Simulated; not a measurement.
# How long does CCSD(T) take for C4H8GaN?

C4H8GaN (SMILES C#C[CH2][Ga]([CH3])[NH2]) has 14 atoms, and is taken here as neutral and with spin multiplicity 1. A run at the CCSD(T)/def2-SVP level (142 basis functions) needed 75 s, on 2 threads of an AMD EPYC 7R43 (Zen 3). Every run below took under five minutes.

Neighbour distances include: Ga–N 1.81 Å, Ga–C 1.96 to 2.00 Å, C–C 1.22 to 1.44 Å, N–H 1.01 to 1.02 Å. Single points, run with an electronic-structure code. Each one ran with 2 threads of an AMD EPYC 7R43 (Zen 3).

| Method | Basis | Energy (hartree) | Correlation energy (hartree) | HOMO–LUMO gap (eV) | Dipole (D) | Wall time | Notes |
| --- | --- | --- | --- | --- | --- | --- | --- |
| PBE0 | def2-SVPD (202 functions) | −2135.90868 | – | 6.64 | 1.34 | 14 s | also forces |
| MP2 | def2-TZVPP (315 functions) | −2134.97469 | −1.10279 | – | – | 23 s | 14 frozen orbitals |
| CCSD(T) | def2-SVP (142 functions) | −2134.38319 | −1.00055 | – | – | 75 s | 14 frozen orbitals |

No ratio to PBE0/def2-SVPD is drawn for MP2/def2-TZVPP or CCSD(T)/def2-SVP, since the runs differ in settings.

Another geometry was used too. Neighbour distances include: Ga–N 1.82 Å, Ga–C 2.04 to 2.07 Å, C–C 1.20 to 1.44 Å, N–H 1.01 Å. Single point, computed with an electronic-structure code. Settings: def2-SVP (142 functions); no search from other starts. r²SCAN-D4 took 4.5 s on 2 threads of an AMD EPYC 7R43 (Zen 3). Result: energy −2136.26010 hartree, HOMO–LUMO gap 5.19 eV.

The CCSD(T)/def2-SVP run was launched with `dft run input.yaml --threads 2 --pin off --max-ram 5220MiB --events-out events.jsonl --progress --plain --runs-dir runs`.

Each time is the wall time of a single run on a shared host, where other jobs can slow it. The times of the program are those of a development build of December 2026. Unless noted, its times include a search for a lower state from other starts. Results belong to these settings; their convergence is not shown here.
